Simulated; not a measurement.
# SiNH3OF at 2 levels of theory: results, times and hardware

SiNH3OF (SMILES [NH2+]=[Si](O)F) has 7 atoms, and is taken here with a charge of +1 and with spin multiplicity 3, which need not be its ground state. A run at the PBE0/def2-TZVPD level (187 basis functions) took 11 s, on 1 thread of an Intel Xeon Platinum 8375C (Ice Lake). Every run below took under a minute.

Neighbour distances include: Si–F 1.56 Å, Si–O 1.57 Å, Si–N 1.63 Å, O–H 0.97 Å. Single point, run with an electronic-structure code. Settings: def2-TZVPD (187 functions); unrestricted. PBE0 took 11 s on 1 thread of an Intel Xeon Platinum 8375C (Ice Lake). Result: energy −520.49974 hartree.

Another geometry was used too. Neighbour distances include: Si–F 1.55 Å, Si–O 1.55 Å, Si–N 1.66 Å, O–H 0.96 Å. Single point, run with an electronic-structure code. Settings: def2-SVP (75 functions); unrestricted; no search from other starts. r²SCAN-D4 took 1.8 s on 1 thread of an Intel Xeon Platinum 8375C (Ice Lake). Result: energy −520.32255 hartree.

The PBE0/def2-TZVPD run was launched with `dft run input.yaml --threads 1 --pin off --max-ram 2610MiB --events-out events.jsonl --progress --plain --runs-dir runs`.

Each time is the wall time of a single run on a shared host, where other jobs can slow it. The times of the program are those of a development build of December 2026. Unless noted, its times include a search for a lower state from other starts. Results belong to these settings; their convergence is not shown here.
